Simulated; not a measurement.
Timings for SnH5Cl: r²SCAN and B3LYP

SnH5Cl has 7 atoms, and is taken here as neutral and with spin multiplicity 1. A geometry optimisation at the B3LYP-D4/def2-SVP level (69 basis functions) finished in 34 s, on 1 thread of an Arm Neoverse V2. Every run below took under a minute.

Neighbour distances at the start: Sn–Cl 2.40 Å, Sn–H 1.71 to 1.72 Å, H–H 0.72 Å. No bond of normal length joins SnH3Cl and H2, which come within 2.14 Å. Geometry optimisation, run with an electronic-structure code. Settings: def2-SVP (69 functions); core potential. B3LYP-D4 took 34 s on 1 thread of an Arm Neoverse V2. Result: energy −677.43572 hartree, dipole 2.63 D.

Neighbour distances at the start: Sn–Cl 2.40 Å, Sn–H 1.71 Å, H–H 0.72 Å. No bond of normal length joins SnH3Cl and H2, which come within 2.58 Å. Geometry optimisation, computed with an electronic-structure code. Settings: def2-SVP (69 functions); core potential. r²SCAN-D4 took 41 s on 1 thread of an Arm Neoverse V2. Result: energy −677.38268 hartree, dipole 2.63 D.

The B3LYP-D4 run was launched with:
    dft run input.yaml --threads 1 --pin off --max-ram 2048MiB --backend cpu --events-out ev --progress --plain --runs-dir out

Each time is the wall time of a single run on a host shared with other jobs, which makes it rough. The times of the program are those of a development build of December 2026. Unless noted, its times include a search for a lower state from other starts. Results belong to these settings; their convergence is not shown here.
